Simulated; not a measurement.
# How long does r²SCAN take for In3Se?

The system is a crystal of composition In3Se. A relaxation of cell and atoms at the r²SCAN level (4 atoms, 10×10×10 k mesh) finished in 2.0 min, on 1 thread of an Arm Neoverse V2. Every run below took under five minutes.

Starting cell: 4 atoms, space group Fm-3m, edges of 5.515 Å, angles of 60°, 29.65 Å³ per atom. Relaxations of cell and atoms, computed with an electronic-structure code. Settings: a 10×10×10 k mesh; no spin polarisation.
- PBE (plane waves to 420 eV with PAW): 50 s on 1 thread of an Intel Xeon Platinum 8375C (Ice Lake); relaxed volume 27.28 Å³/atom, no gap
- r²SCAN (plane waves to 500 eV with PAW): 2.0 min on 1 thread of an Arm Neoverse V2; relaxed volume 26.39 Å³/atom, no gap

No ratio is drawn from the two times, since the runs differ in hardware and settings.

The r²SCAN run was launched with `dft run input.yaml --threads 1 --pin off --max-ram 3072MiB --backend cpu --events-out ev --progress --plain --runs-dir out`.

Times are wall-clock times, each measured once on a host shared with other jobs, which makes it rough. The program was a development build of December 2026, and later builds may differ in speed. The results hold for the settings shown, and need not be converged.
